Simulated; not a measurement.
# K7NbAs4 at 2 levels of theory: results, times and hardware

The system is a periodic cell of composition K7NbAs4. A relaxation of cell and atoms at the r²SCAN level (24 atoms, 4×4×4 k mesh) needed 9.5 min, on 6 threads of an Intel Xeon Platinum 8488C (Sapphire Rapids).

Starting cell: 24 atoms, space group Pmn2_1, edges of 10.192, 9.162 and 8.306 Å, angles of 90°, 32.32 Å³ per atom. Relaxation of cell and atoms, computed with an electronic-structure code. Settings: plane waves to 500 eV with PAW (an earlier set); a 4×4×4 k mesh; no spin polarisation. r²SCAN took 9.5 min on 6 threads of an Intel Xeon Platinum 8488C (Sapphire Rapids). Result: relaxed volume 32.53 Å³/atom, gap 1.56 eV.

Starting cell: 24 atoms, space group Pmn2_1, edges of 10.265, 9.158 and 8.335 Å, angles of 90°, 32.65 Å³ per atom. Relaxation of cell and atoms, computed with an electronic-structure code. Settings: plane waves to 420 eV with PAW; a 4×4×4 k mesh; no spin polarisation. PBE took 23 min on 4 threads of an AMD EPYC (Zen 3). Result: relaxed volume 33.59 Å³/atom, gap 1.13 eV.

The r²SCAN run was launched with `dft run input.yaml --threads 6 --pin off --max-ram 14336MiB --backend cpu --events-out ev --progress --plain --runs-dir out`.

Times are wall-clock times, each measured once on a host shared with other jobs, which makes it rough. The program was a development build of December 2026, and later builds may differ in speed. Gaps are read on the k mesh, which can miss the band edges. The results hold for the settings shown, and need not be converged.
